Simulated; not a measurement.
# How long does B3LYP take for C8H10AuF3O2?

C8H10AuF3O2 has 24 atoms, and is taken here as neutral and with spin multiplicity 3, which need not be its ground state. A run at the B3LYP-D3(BJ)-ATM/def2-mTZVP level (323 basis functions) finished in 45 s, on 6 threads of an Intel Xeon at 2.5 GHz. Every run below took under a minute.

Neighbour distances include: Au–O 2.19 Å, Au–C 2.09 to 2.11 Å, C–F 1.34 to 1.36 Å, C–O 1.27 to 1.28 Å. Single points, computed with an electronic-structure code. Settings: unrestricted; no search from other starts; core potential. Each one ran with 6 threads of an Intel Xeon at 2.5 GHz.

| Method | Basis | Energy (hartree) | Wall time | Notes |
| --- | --- | --- | --- | --- |
| PBE-D4 | def2-SVP (264 functions) | −895.16352 | 14 s | started from an earlier run |
| r²SCAN-D4 | def2-SVP (264 functions) | −895.61840 | 25 s | started from an earlier run |
| B3LYP-D3(BJ)-ATM | def2-mTZVP (323 functions) | −896.85169 | 45 s |  |
| PBE0-D4 | def2-SVP (264 functions) | −895.13252 | 29 s |  |

No ratio to PBE-D4/def2-SVP is drawn for r²SCAN-D4/def2-SVP, B3LYP-D3(BJ)-ATM/def2-mTZVP or PBE0-D4/def2-SVP, because of different settings or a start from an earlier run.

The B3LYP-D3(BJ)-ATM/def2-mTZVP run was launched with `dft run in.yaml --threads 6 --pin off --events-out ev --progress --plain --max-ram 7833MiB`.

Each time is the wall time of a single run on a host shared with other jobs, which makes it rough. The program was a development build of December 2026, and later builds may differ in speed. Results belong to these settings; their convergence is not shown here.
